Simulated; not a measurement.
# C2H6GeO at 2 levels of theory: results, times and hardware

C2H6GeO has 10 atoms, and is taken here as neutral and with spin multiplicity 3, which need not be its ground state. A run at the HSE06-D3(BJ)/def2-mTZVPP level (128 basis functions) finished in 10 s, on 4 threads of an Arm Neoverse V2. Every run below took under a minute.

Neighbour distances include: Ge–O 1.81 Å, Ge–C 1.96 to 2.38 Å, C–O 1.44 Å, C–C 1.54 Å. Single point, computed with an electronic-structure code. Settings: def2-mTZVPP (128 functions); unrestricted; scalar-relativistic. HSE06-D3(BJ) took 10 s on 4 threads of an Arm Neoverse V2. Result: energy −2248.67738 hartree.

Another geometry was used too. Neighbour distances include: Ge–O 1.81 Å, Ge–C 1.99 to 2.41 Å, C–O 1.43 Å, C–C 1.53 Å. Single point, run with an electronic-structure code. Settings: def2-SVP (104 functions); unrestricted; no search from other starts. r²SCAN-D4 took 3.3 s on 2 threads of an Intel Xeon at 2.7 GHz. Result: energy −2231.36471 hartree.

The HSE06-D3(BJ)/def2-mTZVPP run was launched with `dft run in.yaml --threads 4 --pin off --events-out ev --progress --plain --max-ram 10444MiB`.

Times are wall-clock times, each measured once on a host shared with other jobs, which makes it rough. The times of the program are those of a development build of December 2026. Unless noted, its times include a search for a lower state from other starts. The results hold for the settings shown, and need not be converged.
